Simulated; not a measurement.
How long does CCSD(T) take for SnS2?

SnS2 has 3 atoms, and is taken here as neutral and with spin multiplicity 1. A run at the CCSD(T)/def2-TZVPP level (134 basis functions) finished in 2.2 s, on 4 threads of an Arm Neoverse V2, building on an earlier run. Every run below took under ten seconds.

Neighbour distances: Sn–S 2.18 Å. Single points, computed with an electronic-structure code. Settings: no search from other starts; core potential; started from an earlier run. Hardware for each run: 4 threads of an Arm Neoverse V2.

Method     Basis                       Energy (hartree)  Correlation energy (hartree)  HOMO–LUMO gap (eV)  Wall time  Notes
BLYP-D4    def2-TZVP (124 functions)   −1010.71799       –                             2.78                0.65 s
PBE-D4     def2-TZVP (124 functions)   −1010.42222       –                             2.87                0.75 s     also forces
r²SCAN-D4  def2-TZVP (124 functions)   −1010.78091       –                             3.26                1.6 s
LC-ωPBE    def2-TZVP (124 functions)   −1010.52832       –                             9.47                0.85 s
PBE0-D4    def2-TZVP (124 functions)   −1010.48288       –                             4.78                0.80 s
CCSD(T)    def2-TZVPP (134 functions)  −1009.16032       −0.68794                      –                   2.2 s      14 frozen orbitals

No ratio to PBE-D4/def2-TZVP is drawn for the higher levels, since the runs differ in settings.

The CCSD(T)/def2-TZVPP run was launched with:
    dft run in.yaml --threads 4 --pin off --events-out ev --progress --plain --max-ram 3916MiB

Times are wall-clock times, each measured once on a host shared with other jobs, which makes it rough. The program was a development build of December 2026, and later builds may differ in speed. The results hold for the settings shown, and need not be converged.
